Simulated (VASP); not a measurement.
# SiN2H8F6: results and run times by method

The system is a crystal of composition SiN2H8F6. A relaxation of cell and atoms at the r²SCAN level (17 atoms, 3×3×3 k mesh) finished in 25 min in VASP, with 1 MPI rank on an Intel Xeon Platinum 8488C (Sapphire Rapids).

Starting cell: 17 atoms, space group Fm-3m, edges of 5.940 Å, angles of 60°, 8.72 Å³ per atom. Relaxations of cell and atoms, run with VASP 6.6.1. Settings: plane waves to 600 eV with PAW (F, H, N, Si); no spin polarisation.

| Method | k mesh | Relaxed volume (Å³/atom) | Gap (eV) | Wall time | Hardware |
| --- | --- | --- | --- | --- | --- |
| PBE-D3(BJ) | 6×6×6 | 9.48 | 6.90 | 14 min | 1 MPI rank, Intel Xeon |
| r²SCAN | 3×3×3 | 9.29 | 7.83 | 25 min | 1 MPI rank, Intel Xeon Platinum 8488C (Sapphire Rapids) |

No cost ratio is given, since the runs differ in hardware and settings.

The r²SCAN run was launched with `mpirun -np 1 vasp_std > vasp.out`.

Each time is the wall time of a single run on a shared host, where other jobs can slow it. Gaps are read on the k mesh, which can miss the band edges. Results belong to these settings; their convergence is not shown here.
